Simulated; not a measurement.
# The cost of calculations on Mg3CdO4

The system is a crystal of composition Mg3CdO4. A run at the r²SCAN level (8 atoms, 10×10×4 k mesh) took 1.7 min, on 1 thread of an Intel Xeon at 2.5 GHz (Skylake/Cascade Lake), building on an earlier run. Every run below took under five minutes.

Cell: 8 atoms, space group P4/mmm, edges of 3.135, 3.135 and 8.848 Å, angles of 90°, 10.87 Å³ per atom. Single points, computed with an electronic-structure code. Settings: no spin polarisation. Each run used 1 thread of an Intel Xeon at 2.5 GHz (Skylake/Cascade Lake).
- PBE (plane waves to 420 eV with PAW; 4×4×2 mesh; also forces and stress): 5.5 s; gap 1.27 eV, pressure 0.0 GPa, largest force 0.003 eV/Å
- PBEsol (plane waves to 420 eV with PAW; 10×10×4 mesh; also forces, stress, bands on a path, DOS, Bader charges, populations and fields on a grid): 3.6 min; gap 1.18 eV, pressure −4.7 GPa, largest force 0.061 eV/Å
- r²SCAN (plane waves to 500 eV with PAW; 10×10×4 mesh; started from an earlier run; also bands on a path): 1.7 min; gap 1.89 eV

No ratio to PBE is drawn for r²SCAN, since the runs differ in settings.

The r²SCAN run was launched with `dft run input.yaml --threads 1 --pin off --max-ram 2560MiB --backend cpu --events-out ev --progress --plain --runs-dir out`.

Times are wall-clock times, each measured once on a host shared with other jobs, which makes it rough. The program was a development build of December 2026, and later builds may differ in speed. Gaps are read on the k mesh, which can miss the band edges. Results belong to these settings; their convergence is not shown here.
